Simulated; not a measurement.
# ZnAlSiH3F at 2 levels of theory: results, times and hardware

ZnAlSiH3F has 7 atoms, and is taken here with a charge of +1 and with spin multiplicity 1. A run at the r²SCAN-D4/def2-SVP level (96 basis functions) finished in 6.0 s, on 1 thread of an Intel Xeon at 2.5 GHz (Skylake/Cascade Lake). Every run below took under ten seconds.

Neighbour distances include: Zn–Al 2.52 Å, Al–Si 2.59 Å, Al–F 1.66 Å, Si–H 1.54 Å. Single points, run with an electronic-structure code. Each one ran with 1 thread of an Intel Xeon at 2.5 GHz (Skylake/Cascade Lake).

| Method | Basis | Energy (hartree) | HOMO–LUMO gap (eV) | Wall time | Notes |
| --- | --- | --- | --- | --- | --- |
| r²SCAN-D4 | def2-SVP (96 functions) | −2412.06674 | 2.27 | 6.0 s | no search from other starts |
| HF | STO-3G (44 functions) | −2381.44868 | – | 6.0 s |  |

No ratio is drawn from the two times, since the runs differ in settings.

The r²SCAN-D4/def2-SVP run was launched with `dft run input.yaml --threads 1 --pin off --max-ram 2610MiB --events-out events.jsonl --progress --plain --runs-dir runs`.

Times are wall-clock times, each measured once on a host shared with other jobs, which makes it rough. The times of the program are those of a development build of December 2026. Unless noted, its times include a search for a lower state from other starts. Results belong to these settings; their convergence is not shown here.
